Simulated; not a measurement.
# FeGe2 at 3 levels of theory: results, times and hardware

The system is a crystal of composition FeGe2. A relaxation of the atoms and part of the cell at the r²SCAN level (3 atoms, 14×14×7 k mesh) finished in 91 s, on 4 threads of an Arm Neoverse N1.

Starting cell: 3 atoms, space group P4/mmm, edges of 2.827, 2.827 and 5.517 Å, angles of 90°, 14.70 Å³ per atom. Relaxations of the atoms and part of the cell, run with an electronic-structure code. Further output: fields on a grid. Settings: a 14×14×7 k mesh; no spin polarisation. Hardware for each run: 4 threads of an Arm Neoverse N1.

| Method | Basis | Relaxed volume (Å³/atom) | Gap (eV) | Wall time |
| --- | --- | --- | --- | --- |
| LDA | PAW, 420 eV | 14.04 | none | 30 s |
| PBEsol | PAW, 420 eV | 14.23 | none | 34 s |
| r²SCAN | PAW, 500 eV | 14.29 | none | 91 s |

No ratio to LDA is drawn for r²SCAN, since the runs differ in settings.

The r²SCAN run was launched with `dft run input.yaml --threads 4 --pin off --max-ram 8192MiB --backend cpu --events-out ev --progress --plain --runs-dir out`.

Each time is the wall time of a single run on a host shared with other jobs, which makes it rough. The program was a development build of December 2026, and later builds may differ in speed. The results hold for the settings shown, and need not be converged.
